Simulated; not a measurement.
How long does CCSD(T) take for C2H3NZn?

C2H3NZn has 7 atoms, and is taken here as neutral and with spin multiplicity 1. A run at the CCSD(T)/def2-TZVPP level (199 basis functions) took 61 s, on 4 threads of an Intel Xeon at 2.5 GHz, building on an earlier run. Every run below took under five minutes.

Neighbour distances: Zn–C 1.93 Å, C–N 1.16 Å, C–H 1.10 Å. Single points, run with an electronic-structure code. Settings: no search from other starts; started from an earlier run. Each run used 4 threads of an Intel Xeon at 2.5 GHz.

Method      Basis                       Energy (hartree)  Correlation energy (hartree)  HOMO–LUMO gap (eV)  Wall time  Notes
BLYP-D4     def2-TZVP (159 functions)   −1912.26044       –                             5.50                2.3 s
PBE-D4      def2-TZVP (159 functions)   −1911.77451       –                             5.56                2.2 s
r²SCAN-D4   def2-TZVP (159 functions)   −1912.11304       –                             6.07                4.3 s
HF          def2-TZVP (159 functions)   −1909.78099       –                             12.89               1.9 s
B3LYP-D4    def2-TZVP (159 functions)   −1912.26828       –                             7.15                3.1 s
BHLYP-D4    def2-TZVP (159 functions)   −1912.08598       –                             9.44                3.2 s
r²SCANh-D4  def2-TZVP (159 functions)   −1912.08880       –                             6.83                6.5 s
B2PLYP      def2-TZVP (159 functions)   −1911.79498       –                             –                   4.7 s      12 frozen orbitals
MP2         def2-TZVP (159 functions)   −1910.71496       −0.93395                      –                   2.8 s      12 frozen orbitals
RPA@PBE     def2-TZVP (159 functions)   −1911.05241       −1.33581                      –                   4.2 s      12 frozen orbitals
CCSD(T)     def2-TZVPP (199 functions)  −1910.81293       −1.03045                      –                   61 s       12 frozen orbitals

No ratio to PBE-D4/def2-TZVP is drawn for the higher levels, because of different settings or a start from an earlier run.

The CCSD(T)/def2-TZVPP run was launched with:
    dft run in.yaml --threads 4 --pin off --events-out ev --progress --plain --max-ram 3916MiB

Each time is the wall time of a single run on a host shared with other jobs, which makes it rough. The times of the program are those of a development build of December 2026. Results belong to these settings; their convergence is not shown here.
